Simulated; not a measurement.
# The cost of calculations on CH6AlMgN

CH6AlMgN (SMILES [CH3][AlH][NH][MgH]) has 10 atoms, and is taken here as neutral and with spin multiplicity 1. A run at the CCSD(T)/def2-SVP level (94 basis functions) finished in 5.4 s, on 2 threads of an Arm Neoverse V1. Every run below took under ten seconds.

Neighbour distances include: Al–N 1.78 Å, Al–C 1.97 Å, Mg–N 1.92 Å, Al–H 1.59 Å. Single points, computed with an electronic-structure code. Each run used 2 threads of an Arm Neoverse V1.
- PBE0 (def2-TZVPD, 206 functions; also forces): 6.6 s; energy −538.71946 hartree, HOMO–LUMO gap 6.22 eV, dipole 0.74 D
- MP2 (def2-TZVPP, 220 functions; 8 frozen orbitals): 3.9 s; energy −538.10765 hartree, correlation energy −0.68430 hartree
- CCSD(T) (def2-SVP, 94 functions; 8 frozen orbitals): 5.4 s; energy −537.63931 hartree, correlation energy −0.48279 hartree

No ratio to PBE0/def2-TZVPD is drawn for MP2/def2-TZVPP or CCSD(T)/def2-SVP, since the runs differ in settings.

The CCSD(T)/def2-SVP run was launched with `dft run input.yaml --threads 2 --pin off --max-ram 4350MiB --events-out events.jsonl --progress --plain --runs-dir runs`.

Times are wall-clock times, each measured once on a shared host, where other jobs can slow it. The times of the program are those of a development build of December 2026. Unless noted, its times include a search for a lower state from other starts. Results belong to these settings; their convergence is not shown here.
